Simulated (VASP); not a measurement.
# Na15CuS8: results and run times by method

The system is a supercell of composition Na15CuS8. A run at the r²SCAN level (24 atoms, 3×3×3 k mesh) needed 27 min in VASP, with 1 MPI rank on an Intel Xeon.

Cell: 24 atoms, edges of 9.190 Å, angles of 60°, 22.87 Å³ per atom. Single points with forces and stress, computed with VASP 6.6.1. Settings: a 3×3×3 k mesh; no spin polarisation.

| Method | Basis | Gap (eV) | Pressure (GPa) | Largest force (eV/Å) | Wall time | Hardware | Notes |
| --- | --- | --- | --- | --- | --- | --- | --- |
| PBE | PAW (Cu, Na_pv, S), 520 eV | 1.24 | 0.0 | 0.011 | 10 min | 1 MPI rank, AMD EPYC (Zen 3) | also fields on a grid |
| r²SCAN | PAW (Cu, Na_pv, S), 580 eV | 1.64 | −1.0 | 0.024 | 27 min | 1 MPI rank, Intel Xeon | also field gradients |

No ratio is drawn from the two times, since the runs differ in hardware and settings. The time of r²SCAN includes a first step with PBE, which took 7.8 min.

Each step of the r²SCAN run was launched with `mpirun -np 1 vasp_std > vasp.out`.

Times are wall-clock times, each measured once on a host shared with other jobs, which makes it rough. Gaps lie between the cell's highest filled and lowest empty level on the k mesh. The results hold for the settings shown, and need not be converged.
